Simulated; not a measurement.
The cost of calculations on TaSn3

The system is a crystal of composition TaSn3. A relaxation of cell and atoms at the r²SCAN level (8 atoms, 3×3×4 k mesh) took 1.9 min, on 1 thread of an Arm Neoverse V1.

Starting cell: 8 atoms, space group P6_3/mmc, edges of 6.494, 6.494 and 5.212 Å, angles of 90°, 90° and 120°, 23.80 Å³ per atom. Relaxations of cell and atoms, run with an electronic-structure code. Settings: a 3×3×4 k mesh; no spin polarisation.

Method  Basis        Relaxed volume (Å³/atom)  Gap (eV)  Wall time  Hardware
PBE     PAW, 420 eV  23.35                     none      88 s       1 thread, Intel Xeon Platinum 8259CL (Cascade Lake)
r²SCAN  PAW, 500 eV  22.68                     none      1.9 min    1 thread, Arm Neoverse V1

No cost ratio is given, since the runs differ in hardware and settings.

The r²SCAN run was launched with:
    dft run input.yaml --threads 1 --pin off --max-ram 2560MiB --backend cpu --events-out ev --progress --plain --runs-dir out

Times are wall-clock times, each measured once on a shared host, where other jobs can slow it. The program was a development build of December 2026, and later builds may differ in speed. The results hold for the settings shown, and need not be converged.
